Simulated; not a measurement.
C6H10O6Si: results and run times by method

C6H10O6Si has 23 atoms, and is taken here as neutral and with spin multiplicity 1. A run at the MP2/def2-SVP level (236 basis functions) took 7.5 s, on 4 threads of an Arm Neoverse V1, building on an earlier run. Every run below took under a minute.

Neighbour distances include: Si–O 1.69 Å, C–O 1.21 to 1.36 Å, C–C 1.50 Å, Si–H 1.46 Å. Single points, run with an electronic-structure code. Settings: no search from other starts. Each one ran with 4 threads of an Arm Neoverse V1.

Method     Basis                      Energy (hartree)  Correlation energy (hartree)  HOMO–LUMO gap (eV)  Wall time  Notes
PBE-D4     def2-TZVP (469 functions)  −975.09255        –                             5.25                9.0 s      started from an earlier run
revPBE-D4  def2-TZVP (469 functions)  −975.77875        –                             5.27                9.0 s      started from an earlier run
r²SCAN-D4  def2-TZVP (469 functions)  −975.62497        –                             5.87                18 s       started from an earlier run
HF         6-31G (141 functions)      −970.93483        –                             16.68               1.8 s
B3LYP-D4   6-31G (141 functions)      −975.41219        –                             7.50                3.9 s
PBE0-D4    def2-TZVP (469 functions)  −975.12760        –                             8.08                23 s       started from an earlier run
MP2        def2-SVP (236 functions)   −972.70370        −1.97042                      –                   7.5 s      17 frozen orbitals; started from an earlier run

With matching settings and hardware, B3LYP-D4/6-31G took about 2.2 times as long as HF/6-31G. No ratio to HF/6-31G is drawn for PBE0-D4/def2-TZVP or MP2/def2-SVP, since the runs differ in settings.

The MP2/def2-SVP run was launched with:
    dft run in.yaml --threads 4 --pin off --events-out ev --progress --plain --max-ram 6963MiB

Times are wall-clock times, each measured once on a host shared with other jobs, which makes it rough. The program was a development build of December 2026, and later builds may differ in speed. The results hold for the settings shown, and need not be converged.
